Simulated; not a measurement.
# Timings for AlSiH5Cl: HF and r²SCAN

AlSiH5Cl has 8 atoms, and is taken here with a charge of −1 and with spin multiplicity 1. A run at the r²SCAN-D4/def2-SVPD level (115 basis functions) took 3.6 s, on 2 threads of an Intel Xeon at 2.5 GHz (Skylake/Cascade Lake).

Neighbour distances include: Si–Cl 2.27 Å, Al–Cl 2.32 Å, Al–Si 2.54 Å, Si–H 1.50 Å. Single points, computed with an electronic-structure code. Each one ran with 2 threads of an Intel Xeon at 2.5 GHz (Skylake/Cascade Lake).
- r²SCAN-D4 (def2-SVPD, 115 functions; no search from other starts): 3.6 s; energy −994.77768 hartree
- HF (STO-3G, 32 functions): 0.49 s; energy −981.98733 hartree

No cost ratio is given, since the runs differ in settings.

The r²SCAN-D4/def2-SVPD run was launched with `dft run input.yaml --threads 2 --pin off --max-ram 4350MiB --events-out events.jsonl --progress --plain --runs-dir runs`.

Times are wall-clock times, each measured once on a host shared with other jobs, which makes it rough. The times of the program are those of a development build of December 2026. Unless noted, its times include a search for a lower state from other starts. Results belong to these settings; their convergence is not shown here.
